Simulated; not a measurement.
# In2SiNH2F at 2 levels of theory: results, times and hardware

In2SiNH2F has 7 atoms, and is taken here as neutral and with spin multiplicity 3, which need not be its ground state. A run at the PBE0/def2-TZVPD level (250 basis functions) finished in 32 s, on 2 threads of an Intel Xeon 6975P-C (Granite Rapids). Every run below took under a minute.

Neighbour distances include: In–Si 3.12 Å, In–N 2.12 to 2.18 Å, Si–F 1.67 Å, Si–N 1.70 Å. Single point, run with an electronic-structure code. Settings: def2-TZVPD (250 functions); unrestricted; core potential. PBE0 took 32 s on 2 threads of an Intel Xeon 6975P-C (Granite Rapids). Result: energy −825.40929 hartree.

Another geometry was used too. Neighbour distances include: In–Si 3.05 Å, In–N 2.13 to 2.28 Å, Si–F 1.74 Å, Si–N 1.67 Å. Single point, run with an electronic-structure code. Settings: def2-SVP (108 functions); unrestricted; no search from other starts; core potential. r²SCAN-D4 took 3.6 s on 2 threads of an Intel Xeon 6975P-C (Granite Rapids). Result: energy −825.41852 hartree.

The PBE0/def2-TZVPD run was launched with `dft run input.yaml --threads 2 --pin off --max-ram 4350MiB --events-out events.jsonl --progress --plain --runs-dir runs`.

Times are wall-clock times, each measured once on a shared host, where other jobs can slow it. The program was a development build of December 2026, and later builds may differ in speed. Unless noted, its times include a search for a lower state from other starts. The results hold for the settings shown, and need not be converged.
